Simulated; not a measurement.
How long does PBE0 take for AlSbNH5O?

AlSbNH5O (SMILES [NH2][AlH][O][SbH2]) has 9 atoms, and is taken here as neutral and with spin multiplicity 3, which need not be its ground state. A run at the PBE0/def2-TZVPD level (221 basis functions) needed 23 s, on 2 threads of an Intel Xeon Platinum 8259CL (Cascade Lake).

Neighbour distances include: Sb–O 1.99 Å, Al–O 1.71 Å, Al–N 1.77 Å, Sb–H 1.74 Å. Single point, computed with an electronic-structure code. Settings: def2-TZVPD (221 functions); unrestricted; core potential. PBE0 took 23 s on 2 threads of an Intel Xeon Platinum 8259CL (Cascade Lake). Result: energy −615.40997 hartree.

Another geometry was used too. Neighbour distances include: Sb–O 1.95 Å, Al–O 1.65 Å, Al–N 1.78 Å, Sb–H 1.70 to 1.71 Å. Single point, run with an electronic-structure code. Settings: def2-SVP (97 functions); unrestricted; no search from other starts; core potential. r²SCAN-D4 took 3.3 s on 2 threads of an Intel Xeon Platinum 8259CL (Cascade Lake). Result: energy −615.39799 hartree.

The PBE0/def2-TZVPD run was launched with:
    dft run input.yaml --threads 2 --pin off --max-ram 4350MiB --events-out events.jsonl --progress --plain --runs-dir runs

Times are wall-clock times, each measured once on a shared host, where other jobs can slow it. The times of the program are those of a development build of December 2026. Unless noted, its times include a search for a lower state from other starts. The results hold for the settings shown, and need not be converged.
